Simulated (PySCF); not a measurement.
# How long does PBE0 take for C5H7N2?

C5H7N2 (SMILES CNc1cc[n-]c1) has 14 atoms, and is taken here with a charge of −1 and with spin multiplicity 1. An NMR calculation at the PBE0/aug-cc-pVDZ level (224 basis functions) took 29 s in PySCF, on 1 thread of an Arm Neoverse V1. Every run below took under a minute.

Neighbour distances: C–N 1.35 to 1.45 Å, C–C 1.38 to 1.40 Å, N–H 1.02 Å, C–H 1.08 to 1.11 Å. NMR calculations with field gradients and a triplet excitation, run with PySCF 2.14.0 (with in-house routines). Settings: aug-cc-pVDZ (224 functions); density fitting. Each one ran with 1 thread of an Arm Neoverse V1.
- CAM-B3LYP: 43 s; mean C shielding 94.8 ppm, mean H shielding 27.59 ppm, HOMO–LUMO gap 4.34 eV
- PBE0: 29 s; mean C shielding 97.4 ppm, mean H shielding 27.50 ppm, HOMO–LUMO gap 2.82 eV

No ratio is drawn from the two times, since the runs differ in settings.

Each time is the wall time of a single run on a shared host, where other jobs can slow it. The results hold for the settings shown, and need not be converged.
